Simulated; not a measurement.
# CH4GeSe: results and run times by method

CH4GeSe (SMILES [CH3][GeH]=[Se]) has 7 atoms, and is taken here as neutral and with spin multiplicity 3, which need not be its ground state. A run at the PBE0/def2-TZVPD level (184 basis functions) finished in 27 s, on 2 threads of an Intel Xeon at 2.7 GHz. Every run below took under a minute.

Neighbour distances: Ge–Se 2.16 Å, Ge–C 1.95 Å, Ge–H 1.54 Å, C–H 1.09 to 1.10 Å. Single point, computed with an electronic-structure code. Settings: def2-TZVPD (184 functions); unrestricted. PBE0 took 27 s on 2 threads of an Intel Xeon at 2.7 GHz. Result: energy −4518.42340 hartree.

Another geometry was used too. Neighbour distances: Ge–Se 2.16 Å, Ge–C 2.00 Å, Ge–H 1.56 Å, C–H 1.09 Å. Single point, run with an electronic-structure code. Settings: def2-SVP (98 functions); unrestricted; no search from other starts. r²SCAN-D4 took 2.9 s on 2 threads of an Intel Xeon at 2.7 GHz. Result: energy −4518.38185 hartree.

The PBE0/def2-TZVPD run was launched with `dft run input.yaml --threads 2 --pin off --max-ram 4350MiB --events-out events.jsonl --progress --plain --runs-dir runs`.

Times are wall-clock times, each measured once on a host shared with other jobs, which makes it rough. The program was a development build of December 2026, and later builds may differ in speed. Unless noted, its times include a search for a lower state from other starts. Results belong to these settings; their convergence is not shown here.
